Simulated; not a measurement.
# The cost of calculations on C3H11AlOS

C3H11AlOS (SMILES CC[O+](C)[AlH2-][SH]) has 17 atoms, and is taken here as neutral and with spin multiplicity 1. A run at the r²SCAN-D4/def2-SVP level (147 basis functions) finished in 3.6 s, on 2 threads of an Arm Neoverse V2. Every run below took under ten seconds.

Neighbour distances include: Al–S 2.22 Å, Al–O 1.93 Å, C–O 1.42 Å, C–C 1.52 Å. Single points, computed with an electronic-structure code. Each one ran with 2 threads of an Arm Neoverse V2.

| Method | Basis | Energy (hartree) | HOMO–LUMO gap (eV) | Wall time | Notes |
| --- | --- | --- | --- | --- | --- |
| r²SCAN-D4 | def2-SVP (147 functions) | −836.30277 | 5.54 | 3.6 s | no search from other starts |
| HF | STO-3G (49 functions) | −824.70915 | – | 0.24 s |  |

No ratio is drawn from the two times, since the runs differ in settings.

The r²SCAN-D4/def2-SVP run was launched with `dft run input.yaml --threads 2 --pin off --max-ram 6090MiB --events-out events.jsonl --progress --plain --runs-dir runs`.

Each time is the wall time of a single run on a host shared with other jobs, which makes it rough. The program was a development build of December 2026, and later builds may differ in speed. Unless noted, its times include a search for a lower state from other starts. Results belong to these settings; their convergence is not shown here.
